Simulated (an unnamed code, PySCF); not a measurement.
# How long does PBE0 take for C4H9BO?

C4H9BO (SMILES BOCC(=C)C) has 15 atoms, and is taken here as neutral and with spin multiplicity 1. An NMR calculation at the PBE0/pcseg-1 level (129 basis functions) took 9.9 s in PySCF, on 1 thread of an Arm Neoverse V1.

Neighbour distances include: C–O 1.40 Å, B–O 1.32 Å, C–C 1.32 to 1.51 Å, C–H 1.08 to 1.10 Å. Single points, computed with the unnamed code. Each one ran with 2 threads of an Intel Xeon at 2.7 GHz.
- r²SCAN-D4 (def2-SVP, 129 functions; no search from other starts): energy −257.56608 hartree
- HF (STO-3G, 39 functions): energy −253.08605 hartree

Neighbour distances include: C–O 1.40 Å, B–O 1.32 Å, C–C 1.32 to 1.51 Å, C–H 1.08 to 1.10 Å. NMR calculation, run with PySCF 2.14.0 (with in-house routines). Settings: pcseg-1 (129 functions); density fitting. PBE0 took 9.9 s on 1 thread of an Arm Neoverse V1. Result: mean C shielding 103.9 ppm, mean H shielding 27.80 ppm, HOMO–LUMO gap 7.25 eV.

The r²SCAN-D4/def2-SVP run was launched with `dft run input.yaml --threads 2 --pin off --max-ram 4350MiB --events-out events.jsonl --progress --plain --runs-dir runs`.

Each time is the wall time of a single run on a host shared with other jobs, which makes it rough. The results hold for the settings shown, and need not be converged.
